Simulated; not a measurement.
# S5 at 8 levels of theory: results, times and hardware

S5 has 5 atoms, and is taken here with a charge of +1 and with spin multiplicity 2. A run at the CCSD(T)/def2-TZVP level (185 basis functions) needed 1.9 min, on 4 threads of an AMD EPYC 7B13 (Zen 3), building on an earlier run. Every run below took under five minutes.

Neighbour distances: S–S 2.08 to 2.14 Å. Single points, computed with an electronic-structure code. Settings: def2-TZVP (185 functions); unrestricted; no search from other starts; started from an earlier run. Hardware for each run: 4 threads of an AMD EPYC 7B13 (Zen 3).

| Method | Energy (hartree) | Correlation energy (hartree) | Wall time | Notes |
| --- | --- | --- | --- | --- |
| PBE-D4 | −1989.93563 | – | 2.5 s | also forces |
| r²SCAN-D4 | −1990.61816 | – | 6.0 s |  |
| HF | −1987.40600 | – | 8.0 s |  |
| HSE06-D4 | −1990.02499 | – | 5.5 s |  |
| PBE0-D4 | −1990.05989 | – | 4.6 s |  |
| ωB97M-V | −1990.63507 | – | 12 s |  |
| RPA@PBE | −1988.71243 | −1.40038 | 3.9 s | 25 frozen orbitals |
| CCSD(T) | −1988.35459 | −0.94858 | 1.9 min | 25 frozen orbitals |

No ratio to PBE-D4 is drawn for the higher levels, since the runs differ in settings.

The CCSD(T) run was launched with `dft run in.yaml --threads 4 --pin off --events-out ev --progress --plain --max-ram 4787MiB`.

Each time is the wall time of a single run on a host shared with other jobs, which makes it rough. The times of the program are those of a development build of December 2026. Results belong to these settings; their convergence is not shown here.
